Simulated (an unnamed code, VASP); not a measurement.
# La2InP3: results and run times by method

The system is a crystal of composition La2InP3. A relaxation of cell and atoms at the r²SCAN+rVV10 level (6 atoms, 6×6×4 k mesh) finished in 29 s in the unnamed code, on 2 threads of an AMD EPYC 9R45 (Zen 5).

Starting cell: 6 atoms, space group P-6m2, edges of 4.351, 4.351 and 8.219 Å, angles of 90°, 90° and 120°, 22.46 Å³ per atom. Relaxation of cell and atoms, computed with the unnamed code. Settings: plane waves to 500 eV with PAW; a 6×6×4 k mesh; no spin polarisation. r²SCAN+rVV10 took 29 s on 2 threads of an AMD EPYC 9R45 (Zen 5). Result: relaxed volume 23.18 Å³/atom, no gap.

The cell is the same as at the start above. Single point with forces and stress, computed with VASP 6.6.1. Settings: plane waves to 500 eV with PAW (In_d, La, P); a 6×6×4 k mesh; no spin polarisation; PBEsol with 1 MPI rank on an Intel Xeon. Result: no gap, pressure 0.0 GPa, largest force 0.008 eV/Å.

The r²SCAN+rVV10 run was launched with `dft run input.yaml --threads 2 --pin off --max-ram 2211MiB --backend cpu --events-out ev --progress --plain --runs-dir out`.

Each time is the wall time of a single run on a shared host, where other jobs can slow it. The times of the unnamed code are those of a development build of December 2026. Results belong to these settings; their convergence is not shown here.
